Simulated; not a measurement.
GaSiH3BrCl at 3 levels of theory: results, times and hardware

GaSiH3BrCl (SMILES [Cl][GaH][SiH2]Br) has 7 atoms, and is taken here as neutral and with spin multiplicity 1. A run at the CCSD(T)/def2-SVP level (115 basis functions) took 11 s, on 2 threads of an Intel Xeon Platinum 8375C (Ice Lake). Every run below took under a minute.

Neighbour distances include: Si–Br 2.24 Å, Ga–Cl 2.16 Å, Ga–Si 2.41 Å, Ga–H 1.56 Å. Single points, computed with an electronic-structure code. Hardware for each run: 2 threads of an Intel Xeon Platinum 8375C (Ice Lake).

Method   Basis                       Energy (hartree)  Correlation energy (hartree)  Wall time  Notes
MP2      def2-TZVPP (222 functions)  −5246.78075       −0.80471                      6.9 s      28 frozen orbitals
CCSD(T)  def2-SVP (115 functions)    −5245.86110       −0.71127                      11 s       28 frozen orbitals

No ratio is drawn from the two times, since the runs differ in settings.

Another geometry was used too. Neighbour distances include: Si–Br 2.25 Å, Ga–Cl 2.10 Å, Ga–Si 2.40 Å, Ga–H 1.61 Å. Single point, run with an electronic-structure code. Settings: def2-SVP (115 functions); no search from other starts. r²SCAN-D4 took 2.1 s on 2 threads of an Intel Xeon Platinum 8375C (Ice Lake). Result: energy −5249.73236 hartree, HOMO–LUMO gap 4.06 eV.

The CCSD(T)/def2-SVP run was launched with:
    dft run input.yaml --threads 2 --pin off --max-ram 4350MiB --events-out events.jsonl --progress --plain --runs-dir runs

Each time is the wall time of a single run on a shared host, where other jobs can slow it. The times of the program are those of a development build of December 2026. Unless noted, its times include a search for a lower state from other starts. Results belong to these settings; their convergence is not shown here.
